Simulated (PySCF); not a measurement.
# Timings for C7H10O: PBE, PBE0 and more

C7H10O (SMILES CC1C=CC(=O)CC1) has 18 atoms, and is taken here as neutral and with spin multiplicity 1. An NMR calculation at the PBE0/pcSseg-1 level (186 basis functions) needed 27 s in PySCF, on 1 thread of an Arm Neoverse V2.

Neighbour distances: C–O 1.21 Å, C–C 1.33 to 1.53 Å, C–H 1.08 to 1.10 Å. NMR calculations, run with PySCF 2.14.0 (with in-house routines). Settings: density fitting. Hardware for each run: 1 thread of an Arm Neoverse V2.

| Method | Basis | Mean C shielding (ppm) | Mean H shielding (ppm) | HOMO–LUMO gap (eV) | Wall time | Notes |
| --- | --- | --- | --- | --- | --- | --- |
| PBE | pcSseg-1 (186 functions) | 91.0 | 28.87 | 2.97 | 38 s |  |
| BHandHLYP | pcseg-1 (162 functions) | 103.7 | 29.27 | 8.39 | 21 s | continuum solvent, benzene; also field gradients |
| PBE0 | pcSseg-1 (186 functions) | 95.7 | 28.98 | 5.59 | 27 s | also field gradients |

No ratio to PBE/pcSseg-1 is drawn for BHandHLYP/pcseg-1 or PBE0/pcSseg-1, since the runs differ in settings.

Each time is the wall time of a single run on a shared host, where other jobs can slow it. The results hold for the settings shown, and need not be converged.
